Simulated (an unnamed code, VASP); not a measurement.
# Pt3Pb: results and run times by method

The system is a crystal of composition Pt3Pb. A run at the HSE06 level (4 atoms, 4×4×4 k mesh) finished in 48 min in VASP, with 1 MPI rank on an AMD EPYC (Zen 3).

Cell: 4 atoms, space group Pm-3m, edges of 4.058 Å, angles of 90°, 16.71 Å³ per atom. Single points, run with VASP 6.6.1. Settings: no spin polarisation.

| Method | Basis | k mesh | Gap (eV) | Pressure (GPa) | Wall time | Hardware | Notes |
| --- | --- | --- | --- | --- | --- | --- | --- |
| PBE | PAW (Pb_d, Pt), 520 eV | 9×9×9 | none | 10.4 | 48 s | 1 MPI rank, Intel Xeon Platinum 8488C (Sapphire Rapids) | also fields on a grid |
| r²SCAN | PAW (Pb_d, Pt), 550 eV | 4×4×4 | none | 6.1 | 46 s | 1 MPI rank, Intel Xeon |  |
| HSE06 | PAW (Pb_d, Pt), 400 eV | 4×4×4 | none | 3.2 | 48 min | 1 MPI rank, AMD EPYC (Zen 3) |  |

No ratio to PBE is drawn for r²SCAN or HSE06, since the runs differ in hardware and settings. The times of r²SCAN and HSE06 include a first step with PBE, which took 12 s and 15 s.

The starting cell is the same as above. Relaxations of cell and atoms, computed with the unnamed code. Settings: no spin polarisation.

| Method | Basis | k mesh | Relaxed volume (Å³/atom) | Gap (eV) | Hardware | Notes |
| --- | --- | --- | --- | --- | --- | --- |
| PBE | all-electron LAPW | 8×8×8 | 17.61 | none | 1 thread, Intel Xeon Platinum 8488C (Sapphire Rapids) |  |
| r²SCAN | PAW, 500 eV | 10×10×10 | 17.15 | none | 1 thread, Arm Neoverse V1 | also fields on a grid |

Each step of the HSE06 run was launched with `mpirun -np 1 vasp_std > vasp.out`.

Times are wall-clock times, each measured once on a shared host, where other jobs can slow it. The unnamed code was a development build of December 2026. The results hold for the settings shown, and need not be converged.
